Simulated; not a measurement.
# How long does RPA@PBE take for C8H10Ni?

C8H10Ni has 19 atoms, and is taken here as neutral and with spin multiplicity 1. A run at the RPA@PBE/def2-TZVP level (353 basis functions) took 39 s, on 4 threads of an Arm Neoverse N1, building on an earlier run.

Neighbour distances: Ni–C 1.93 to 2.17 Å, C–C 1.40 to 1.44 Å, C–H 1.09 to 1.10 Å. Single points, computed with an electronic-structure code. Settings: no search from other starts. Each one ran with 4 threads of an Arm Neoverse N1.

| Method | Basis | Energy (hartree) | Correlation energy (hartree) | HOMO–LUMO gap (eV) | Dipole (D) | Wall time | Notes |
| --- | --- | --- | --- | --- | --- | --- | --- |
| PBE-D4 | def2-TZVP (353 functions) | −1818.70905 | – | 2.08 | 0.56 | 15 s | started from an earlier run; also forces |
| r²SCAN-D4 | def2-TZVP (353 functions) | −1819.14224 | – | 2.36 | – | 24 s | started from an earlier run |
| HF | STO-3G (68 functions) | −1794.86776 | – | 11.88 | – | 1.4 s |  |
| PBE0-D4 | def2-TZVP (353 functions) | −1818.70557 | – | 4.62 | – | 23 s | started from an earlier run |
| r²SCANh-D4 | def2-TZVP (353 functions) | −1819.09371 | – | 3.36 | – | 33 s | started from an earlier run |
| ωB97X-V | def2-TZVP (353 functions) | −1819.06284 | – | 8.96 | – | 48 s | started from an earlier run |
| MP2 | def2-TZVP (353 functions) | −1817.61352 | −2.04628 | – | – | 45 s | 13 frozen orbitals; started from an earlier run |
| RPA@PBE | def2-TZVP (353 functions) | −1818.44646 | −3.04572 | – | – | 39 s | 13 frozen orbitals; started from an earlier run |

No ratio to PBE-D4/def2-TZVP is drawn for the higher levels, since the runs differ in settings.

The RPA@PBE/def2-TZVP run was launched with `dft run in.yaml --threads 4 --pin off --events-out ev --progress --plain --max-ram 8704MiB`.

Each time is the wall time of a single run on a shared host, where other jobs can slow it. The program was a development build of December 2026, and later builds may differ in speed. The results hold for the settings shown, and need not be converged.
